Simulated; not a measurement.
Timings for La2Y4O9: PBE, HSE06 and more

The system is a crystal of composition La2Y4O9. A run at the HSE06 level (15 atoms, 4×4×2 k mesh) needed 2.0 min, on one NVIDIA H100 GPU and 2 threads of an AMD EPYC 7R13 (Zen 3). Every run below took under five minutes.

Cell: 15 atoms, space group Cm, edges of 7.343, 7.343 and 8.858 Å, angles of 99.2°, 99.2° and 28.1°, 14.79 Å³ per atom. Single points with forces, stress and bands on a path, run with an electronic-structure code. Settings: no spin polarisation. Each one ran with one NVIDIA H100 GPU and 2 threads of an AMD EPYC 7R13 (Zen 3).

Method  Basis        k mesh  Gap (eV)  Pressure (GPa)  Largest force (eV/Å)  Wall time  Notes
PBE     PAW, 420 eV  8×8×4   3.71      1.9             0.064                 8.1 s      also fields on a grid
r²SCAN  PAW, 500 eV  8×8×4   4.18      0.0             0.004                 22 s
HSE06   PAW, 420 eV  4×4×2   5.22      −1.1            0.106                 2.0 min
PBE0    PAW, 420 eV  4×4×2   5.98      −1.1            0.099                 1.8 min

No ratio to PBE is drawn for r²SCAN, HSE06 or PBE0, since the runs differ in settings.

Starting cell: 15 atoms, space group Cm, edges of 7.410, 7.410 and 8.886 Å, angles of 99.3°, 99.3° and 27.9°, 15.03 Å³ per atom. Relaxation of cell and atoms, computed with an electronic-structure code. Settings: plane waves to 500 eV with PAW; a 6×6×4 k mesh; no spin polarisation. r²SCAN took 50 s on one NVIDIA H100 GPU and 2 threads of an AMD EPYC 7R13 (Zen 3). Result: relaxed volume 14.79 Å³/atom, gap 4.18 eV.

Times are wall-clock times, each measured once on a shared host, where other jobs can slow it. Other jobs may have used the GPU too. The program was a development build of December 2026, and later builds may differ in speed. Gaps are read on the k mesh, which can miss the band edges. Results belong to these settings; their convergence is not shown here.
